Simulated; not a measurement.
The cost of calculations on GaGe

GaGe has 2 atoms, and is taken here with a charge of +1 and with spin multiplicity 3, which need not be its ground state. A run at the full CI/cc-pVDZ level (54 basis functions) needed 21 s, on 1 thread of an AMD EPYC 7B13 (Zen 3). Every run below took under a minute.

Neighbour distances: Ga–Ge 2.47 Å. Single points, run with an electronic-structure code. Hardware for each run: 1 thread of an AMD EPYC 7B13 (Zen 3).

Method    Basis                      Energy (hartree)  Correlation energy (hartree)  Wall time  Notes
PBE       cc-pVDZ (54 functions)     −4000.87034       –                             7.0 s      unrestricted
r²SCAN    cc-pVDZ (54 functions)     −4001.43768       –                             22 s       unrestricted
HF        cc-pVDZ (54 functions)     −3998.28240       –                             5.0 s      unrestricted
B3LYP     cc-pVDZ (54 functions)     −4001.57190       –                             12 s       unrestricted
HSE06     cc-pVDZ (54 functions)     −4000.95834       –                             12 s       unrestricted
ωB97M-V   cc-pVDZ (54 functions)     −4001.26107       –                             20 s       unrestricted
B2PLYP    cc-pVDZ (54 functions)     −4000.64554       –                             8.0 s      28 frozen orbitals; unrestricted
MP2       cc-pVDZ (54 functions)     −3998.38885       −0.11397                      12 s       18 frozen orbitals; restricted open-shell; also forces
RPA@PBE   cc-pVDZ (54 functions)     −3998.42819       −0.18286                      11 s       28 frozen orbitals; unrestricted
CCSD      cc-pVDZ (54 functions)     −3998.38253       −0.10013                      11 s       28 frozen orbitals; unrestricted
CCSD(T)   cc-pVDZ (54 functions)     −3998.38524       −0.10284                      11 s       28 frozen orbitals; unrestricted
CCSD(T)   def2-mTZVP (72 functions)  −3998.44658       −0.10657                      22 s       28 frozen orbitals; unrestricted; also forces
CCSDT(Q)  cc-pVDZ (54 functions)     −3998.38625       −0.10385                      24 s       28 frozen orbitals; unrestricted
full CI   cc-pVDZ (54 functions)     −3998.38589       –                             21 s       28 frozen orbitals; restricted open-shell

No ratio to PBE/cc-pVDZ is drawn for the higher levels, because of different settings or searches for a lower state. CCSDT(Q)/cc-pVDZ lies 1.01 millihartree below CCSD(T)/cc-pVDZ.

The full CI/cc-pVDZ run was launched with:
    dft run in.yaml --threads 1 --pin off --events-out ev --progress --plain --max-ram 2393MiB

Each time is the wall time of a single run on a host shared with other jobs, which makes it rough. The times of the program are those of a development build of December 2026. Unless noted, its times include a search for a lower state from other starts. Results belong to these settings; their convergence is not shown here.
